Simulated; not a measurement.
# C6H3F3 at 3 levels of theory: results, times and hardware

C6H3F3 (SMILES FC=C1C=C(F)C1=CF) has 12 atoms, and is taken here as neutral and with spin multiplicity 1. A run at the CCSD(T)/def2-SVP level (141 basis functions) finished in 32 s, on 4 threads of an Arm Neoverse V2.

Neighbour distances: C–F 1.32 to 1.34 Å, C–C 1.34 to 1.50 Å, C–H 1.09 Å. Single points, computed with an electronic-structure code. Each one ran with 4 threads of an Arm Neoverse V2.
- MP2 (def2-TZVPP, 321 functions; 9 frozen orbitals): 7.8 s; energy −529.01165 hartree, correlation energy −1.65962 hartree
- CCSD(T) (def2-SVP, 141 functions; 9 frozen orbitals): 32 s; energy −528.11585 hartree, correlation energy −1.39548 hartree

No cost ratio is given, since the runs differ in settings.

Another geometry was used too. Neighbour distances: C–F 1.32 to 1.34 Å, C–C 1.32 to 1.50 Å, C–H 1.07 to 1.08 Å. Single point, computed with an electronic-structure code. Settings: def2-SVP (141 functions); no search from other starts. r²SCAN-D4 took 1.5 s on 4 threads of an Arm Neoverse V2. Result: energy −529.18667 hartree.

The CCSD(T)/def2-SVP run was launched with `dft run input.yaml --threads 4 --pin off --max-ram 7830MiB --events-out events.jsonl --progress --plain --runs-dir runs`.

Each time is the wall time of a single run on a host shared with other jobs, which makes it rough. The times of the program are those of a development build of December 2026. Unless noted, its times include a search for a lower state from other starts. The results hold for the settings shown, and need not be converged.
